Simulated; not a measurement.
The cost of calculations on LiC6

The system is a crystal of composition LiC6. A relaxation of cell and atoms at the r²SCAN level (7 atoms, 15×15×14 k mesh) needed 39 s, on 2 threads of an AMD EPYC 9R45 (Zen 5). Every run below took under five minutes.

Starting cell: 7 atoms, space group P6/mmm, edges of 4.261, 4.261 and 3.700 Å, angles of 90°, 90° and 120°, 8.31 Å³ per atom. Relaxations of cell and atoms, computed with an electronic-structure code. Further output: fields on a grid. Settings: a 15×15×14 k mesh; no spin polarisation.

Method         Basis        Relaxed volume (Å³/atom)  Gap (eV)  Wall time  Hardware
PBE            PAW, 420 eV  8.68                      none      77 s       2 threads, Intel Xeon Platinum 8259CL (Cascade Lake)
PBEsol-D3(BJ)  PAW, 420 eV  8.13                      none      76 s       2 threads, Intel Xeon Platinum 8259CL (Cascade Lake)
r²SCAN         PAW, 500 eV  8.45                      none      39 s       2 threads, AMD EPYC 9R45 (Zen 5)

No ratio to PBE is drawn for r²SCAN, since the runs differ in hardware and settings.

The r²SCAN run was launched with:
    dft run input.yaml --threads 2 --pin off --max-ram 6144MiB --backend cpu --events-out ev --progress --plain --runs-dir out

Each time is the wall time of a single run on a host shared with other jobs, which makes it rough. The program was a development build of December 2026, and later builds may differ in speed. The results hold for the settings shown, and need not be converged.
